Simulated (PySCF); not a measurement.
GdN2H4: results and run times by method

GdN2H4 has 7 atoms, and is taken here with a charge of +1 and with spin multiplicity 1. A run at the ωB97X level (81 basis functions) took 12 s in PySCF, on 2 threads of an Intel Xeon at 2.5 GHz (Skylake/Cascade Lake), building on an earlier run. Every run below took under a minute.

Neighbour distances: Gd–N 2.11 Å, Gd–H 2.81 to 2.82 Å, N–H 1.03 Å. Single points with forces, computed with PySCF 2.14.0. Settings: Gd lcecp-1-SVP with ECP53, N def2-SVP, H def2-SVP (81 functions); density fitting; 7 f electrons in the core, outside the multiplicity; started from an earlier run. Each one ran with 2 threads of an Intel Xeon at 2.5 GHz (Skylake/Cascade Lake).

Method  Energy (hartree)  HOMO–LUMO gap (eV)  Wall time
BLYP    −147.49610        2.78                12 s
revPBE  −147.57123        2.98                12 s
M06-L   −147.55461        3.94                16 s
ωB97X   −147.52729        9.21                12 s

No ratio to BLYP is drawn for M06-L or ωB97X, because of a start from an earlier run.

The ωB97X run was launched with:
    OMP_NUM_THREADS=2 python run.py

Times are wall-clock times, each measured once on a host shared with other jobs, which makes it rough. Results belong to these settings; their convergence is not shown here.
